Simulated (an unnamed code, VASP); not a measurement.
The cost of calculations on Ga2PN

The system is a crystal of composition Ga2PN. A run at the HSE06 level (8 atoms, 4×4×2 k mesh) finished in 82 s in the unnamed code, on one NVIDIA H100 GPU and 2 threads of an AMD EPYC 7R13 (Zen 3).

Cell: 8 atoms, space group P-4m2, edges of 3.553, 3.553 and 9.722 Å, angles of 90°, 15.34 Å³ per atom. Single points with forces and stress, computed with the unnamed code. Settings: no spin polarisation.

Method  Basis        k mesh  Gap (eV)  Pressure (GPa)  Largest force (eV/Å)  Wall time  Hardware                                            Notes
PBE     PAW, 420 eV  8×8×4   0.59      3.8             0.035                 16 s       2 threads, AMD EPYC 7R13 (Zen 3)                    also bands on a path
r²SCAN  PAW, 500 eV  6×6×2   0.94      0.0             0.001                 14 s       2 threads, Arm Neoverse V1
HSE06   PAW, 420 eV  4×4×2   1.46      0.5             0.106                 82 s       1 × NVIDIA H100 + 2 threads, AMD EPYC 7R13 (Zen 3)  also bands on a path
PBE0    PAW, 420 eV  4×4×2   2.14      0.3             0.094                 51 s       1 × NVIDIA H100 + 2 threads, AMD EPYC 7R13 (Zen 3)  also bands on a path and fields on a grid

No ratio to PBE is drawn for r²SCAN, HSE06 or PBE0, since the runs differ in hardware and settings.

Starting cell: 8 atoms, space group P-4m2, edges of 3.585, 3.585 and 9.869 Å, angles of 90°, 15.85 Å³ per atom. Relaxation of cell and atoms, run with VASP 6.6.1. Settings: plane waves to 660 eV with PAW (Ga_d, N, P); a 6×6×2 k mesh; no spin polarisation; r²SCAN with 1 MPI rank on an AMD EPYC (Zen 5). Result: relaxed volume 15.37 Å³/atom, gap 0.93 eV.

r²SCAN includes a first relaxation with PBE.

Each step of the r²SCAN (VASP) run was launched with:
    mpirun -np 1 vasp_std > vasp.out

Times are wall-clock times, each measured once on a shared host, where other jobs can slow it. Other jobs may have used the GPU too. The times of the unnamed code are those of a development build of December 2026. Gaps are read on the k mesh, which can miss the band edges. Results belong to these settings; their convergence is not shown here.
